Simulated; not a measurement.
# Timings for AlSiPH5: HF and r²SCAN

AlSiPH5 (SMILES [SiH][AlH][PH3+]) has 8 atoms, and is taken here with a charge of +1 and with spin multiplicity 1. A run at the r²SCAN-D4/def2-SVP level (79 basis functions) finished in 3.3 s, on 1 thread of an Intel Xeon at 2.5 GHz (Skylake/Cascade Lake). Every run below took under ten seconds.

Neighbour distances include: Al–P 2.57 Å, Al–Si 2.41 Å, P–H 1.39 Å, Si–H 1.54 Å. Single points, computed with an electronic-structure code. Each run used 1 thread of an Intel Xeon at 2.5 GHz (Skylake/Cascade Lake).
- r²SCAN-D4 (def2-SVP, 79 functions; no search from other starts): 3.3 s; energy −875.56677 hartree, HOMO–LUMO gap 1.66 eV
- HF (STO-3G, 32 functions): 0.43 s; energy −864.22299 hartree

No cost ratio is given, since the runs differ in settings.

The r²SCAN-D4/def2-SVP run was launched with `dft run input.yaml --threads 1 --pin off --max-ram 2610MiB --events-out events.jsonl --progress --plain --runs-dir runs`.

Each time is the wall time of a single run on a host shared with other jobs, which makes it rough. The times of the program are those of a development build of December 2026. Unless noted, its times include a search for a lower state from other starts. The results hold for the settings shown, and need not be converged.
